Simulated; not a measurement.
# How long does RPA@PBE take for C8H12Si?

C8H12Si has 21 atoms, and is taken here as neutral and with spin multiplicity 1. A run at the RPA@PBE/def2-TZVP level (357 basis functions) took 15 s, on 4 threads of an Arm Neoverse V2, building on an earlier run.

Neighbour distances: Si–C 1.88 to 1.89 Å, C–C 1.40 to 1.41 Å, Si–H 1.50 Å, C–H 1.09 to 1.10 Å. Single points, run with an electronic-structure code. Settings: no search from other starts. Hardware for each run: 4 threads of an Arm Neoverse V2.

| Method | Basis | Energy (hartree) | Correlation energy (hartree) | HOMO–LUMO gap (eV) | Dipole (D) | Wall time | Notes |
| --- | --- | --- | --- | --- | --- | --- | --- |
| PBE-D4 | def2-TZVP (357 functions) | −601.15807 | – | 4.78 | 0.57 | 6.0 s | started from an earlier run; also forces |
| r²SCAN-D4 | def2-TZVP (357 functions) | −601.50512 | – | 5.12 | – | 8.5 s | started from an earlier run |
| HF | STO-3G (61 functions) | −591.86157 | – | 14.46 | – | 0.30 s |  |
| LC-ωPBE | def2-TZVP (357 functions) | −601.39796 | – | 11.18 | – | 6.0 s | started from an earlier run |
| PBE0-D4 | def2-TZVP (357 functions) | −601.22690 | – | 6.63 | – | 10 s | started from an earlier run |
| ωB97M-V | def2-TZVP (357 functions) | −601.54137 | – | 10.65 | – | 21 s | started from an earlier run |
| B2PLYP | def2-TZVP (357 functions) | −601.29526 | – | – | – | 15 s | 13 frozen orbitals; started from an earlier run |
| MP2 | def2-TZVP (357 functions) | −600.40515 | −1.39469 | – | – | 12 s | 13 frozen orbitals; started from an earlier run |
| RPA@PBE | def2-TZVP (357 functions) | −601.20885 | −2.28144 | – | – | 15 s | 13 frozen orbitals; started from an earlier run |

No ratio to PBE-D4/def2-TZVP is drawn for the higher levels, since the runs differ in settings.

The RPA@PBE/def2-TZVP run was launched with `dft run in.yaml --threads 4 --pin off --events-out ev --progress --plain --max-ram 4787MiB`.

Times are wall-clock times, each measured once on a shared host, where other jobs can slow it. The program was a development build of December 2026, and later builds may differ in speed. The results hold for the settings shown, and need not be converged.
